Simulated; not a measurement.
# What PBE and CCSD(T) cost for C2H9AlSi2

C2H9AlSi2 (SMILES C[CH]1[AlH][SiH]1[SiH3]) has 14 atoms, and is taken here as neutral and with spin multiplicity 1. A run at the CCSD(T)/def2-TZVPP level (314 basis functions) needed 7.1 min, on 4 threads of an Intel Xeon Platinum 8488C (Sapphire Rapids). Every run below took under ten minutes.

Neighbour distances include: Si–Si 2.33 Å, Al–Si 2.33 Å, Si–C 1.93 Å, Al–C 1.95 Å. Single points, run with an electronic-structure code. Each one ran with 4 threads of an Intel Xeon Platinum 8488C (Sapphire Rapids).

| Method | Basis | Energy (hartree) | Correlation energy (hartree) | HOMO–LUMO gap (eV) | Dipole (D) | Wall time | Notes |
| --- | --- | --- | --- | --- | --- | --- | --- |
| PBE-D4 | def2-TZVPP (314 functions) | −902.49091 | – | 2.48 | 1.42 | 2.7 s | also forces |
| r²SCAN-D4 | def2-TZVPP (314 functions) | −902.90539 | – | 2.91 | 1.46 | 4.3 s | also forces |
| PBE0-D4 | def2-TZVPP (314 functions) | −902.58612 | – | 4.17 | – | 3.5 s |  |
| ωB97M-V | def2-TZVPP (314 functions) | −902.91176 | – | 7.71 | 1.42 | 12 s | also forces |
| ωB97X-V | def2-TZVPP (314 functions) | −902.87905 | – | 8.18 | – | 8.0 s |  |
| B2PLYP | def2-TZVPP (314 functions) | −902.58900 | – | – | – | 6.5 s | 17 frozen orbitals |
| MP2 | def2-QZVPP (594 functions) | −901.49136 | −0.71903 | – | – | 29 s | 17 frozen orbitals |
| CCSD(T) | def2-TZVPP (314 functions) | −901.51931 | −0.77488 | – | – | 7.1 min | 17 frozen orbitals |

With matching settings and hardware, r²SCAN-D4/def2-TZVPP took about 1.6 times as long as PBE-D4/def2-TZVPP, and ωB97M-V/def2-TZVPP about 4.2 times. No ratio to PBE-D4/def2-TZVPP is drawn for the other higher levels, since the runs differ in settings.

The CCSD(T)/def2-TZVPP run was launched with `dft run in.yaml --threads 4 --pin off --events-out ev --progress --plain --max-ram 10444MiB`.

Times are wall-clock times, each measured once on a shared host, where other jobs can slow it. The times of the program are those of a development build of December 2026. Unless noted, its times include a search for a lower state from other starts. Results belong to these settings; their convergence is not shown here.
